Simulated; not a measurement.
# C6H3FO2: results and run times by method

C6H3FO2 (SMILES Fc1cc2occc2o1) has 12 atoms, and is taken here as neutral and with spin multiplicity 1. A run at the CCSD(T)/def2-SVP level (141 basis functions) took 38 s, on 4 threads of an Arm Neoverse V1. Every run below took under a minute.

Neighbour distances: C–F 1.31 Å, C–O 1.35 to 1.38 Å, C–C 1.37 to 1.43 Å, C–H 1.09 Å. Single points, run with an electronic-structure code. Each one ran with 4 threads of an Arm Neoverse V1.

| Method | Basis | Energy (hartree) | Correlation energy (hartree) | Wall time | Notes |
| --- | --- | --- | --- | --- | --- |
| MP2 | def2-TZVPP (321 functions) | −479.85440 | −1.63646 | 10 s | 9 frozen orbitals |
| CCSD(T) | def2-SVP (141 functions) | −479.04820 | −1.38983 | 38 s | 9 frozen orbitals |

No cost ratio is given, since the runs differ in settings.

Another geometry was used too. Neighbour distances: C–F 1.32 Å, C–O 1.34 to 1.36 Å, C–C 1.36 to 1.42 Å, C–H 1.07 Å. Single point, run with an electronic-structure code. Settings: def2-SVP (141 functions); no search from other starts. r²SCAN-D4 took 1.8 s on 4 threads of an Arm Neoverse V1. Result: energy −480.06032 hartree.

The CCSD(T)/def2-SVP run was launched with `dft run input.yaml --threads 4 --pin off --max-ram 7830MiB --events-out events.jsonl --progress --plain --runs-dir runs`.

Each time is the wall time of a single run on a shared host, where other jobs can slow it. The times of the program are those of a development build of December 2026. Unless noted, its times include a search for a lower state from other starts. Results belong to these settings; their convergence is not shown here.
